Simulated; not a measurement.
# The cost of calculations on CuAlNHS

CuAlNHS has 5 atoms, and is taken here as neutral and with spin multiplicity 1. A run at the CCSD(T)/def2-TZVP level (156 basis functions) finished in 85 s, on 2 threads of an Intel Xeon at 2.5 GHz (Skylake/Cascade Lake). Every run below took under five minutes.

Neighbour distances include: Cu–S 2.12 Å, Cu–Al 2.50 Å, Al–S 2.16 Å, Al–N 1.67 Å. Single points, computed with an electronic-structure code. Each run used 2 threads of an Intel Xeon at 2.5 GHz (Skylake/Cascade Lake).

| Method | Basis | Energy (hartree) | Correlation energy (hartree) | HOMO–LUMO gap (eV) | Dipole (D) | Wall time | Notes |
| --- | --- | --- | --- | --- | --- | --- | --- |
| PBE0 | def2-TZVPD (183 functions) | −2336.01041 | – | 2.88 | 4.75 | 13 s | also forces |
| CCSD(T) | def2-TZVP (156 functions) | −2334.56309 | −1.09978 | – | – | 85 s | 16 frozen orbitals |

No ratio is drawn from the two times, since the runs differ in settings.

Another geometry was used too. Neighbour distances include: Cu–S 2.15 Å, Cu–Al 2.46 Å, Al–S 2.18 Å, Al–N 1.70 Å. Single point, run with an electronic-structure code. Settings: def2-SVP (86 functions); no search from other starts. r²SCAN-D4 took 2.6 s on 2 threads of an Intel Xeon at 2.5 GHz (Skylake/Cascade Lake). Result: energy −2335.93921 hartree, HOMO–LUMO gap 1.30 eV.

The CCSD(T)/def2-TZVP run was launched with `dft run input.yaml --threads 2 --pin off --max-ram 4350MiB --events-out events.jsonl --progress --plain --runs-dir runs`.

Each time is the wall time of a single run on a host shared with other jobs, which makes it rough. The program was a development build of December 2026, and later builds may differ in speed. Unless noted, its times include a search for a lower state from other starts. The results hold for the settings shown, and need not be converged.
